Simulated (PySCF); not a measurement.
# What X3LYP and PBE0 cost for C3H12F2GeOSi2

C3H12F2GeOSi2 (SMILES CO[SiH](C)[GeH2][Si](C)(F)F) has 21 atoms, and is taken here as neutral and with spin multiplicity 1. An NMR calculation at the PBE0/6-31G* level (176 basis functions) finished in 37 s in PySCF, on 1 thread of an Intel Xeon Platinum 8488C (Sapphire Rapids). Every run below took under five minutes.

Neighbour distances include: Ge–Si 2.32 to 2.33 Å, Si–F 1.61 Å, Si–O 1.62 Å, Si–C 1.89 to 1.90 Å. NMR calculations, computed with PySCF 2.14.0 (with in-house routines). Settings: density fitting. Each one ran with 1 thread of an Intel Xeon Platinum 8488C (Sapphire Rapids).
- PBE0 (6-31G*, 176 functions; also field gradients): 37 s; mean C shielding 176.5 ppm, mean H shielding 30.28 ppm, HOMO–LUMO gap 7.55 eV
- X3LYP (pcSseg-1, 251 functions; continuum solvent, acetonitrile): 63 s; mean C shielding 161.9 ppm, mean H shielding 29.62 ppm, HOMO–LUMO gap 7.29 eV

No ratio is drawn from the two times, since the runs differ in settings.

Times are wall-clock times, each measured once on a shared host, where other jobs can slow it. The results hold for the settings shown, and need not be converged.
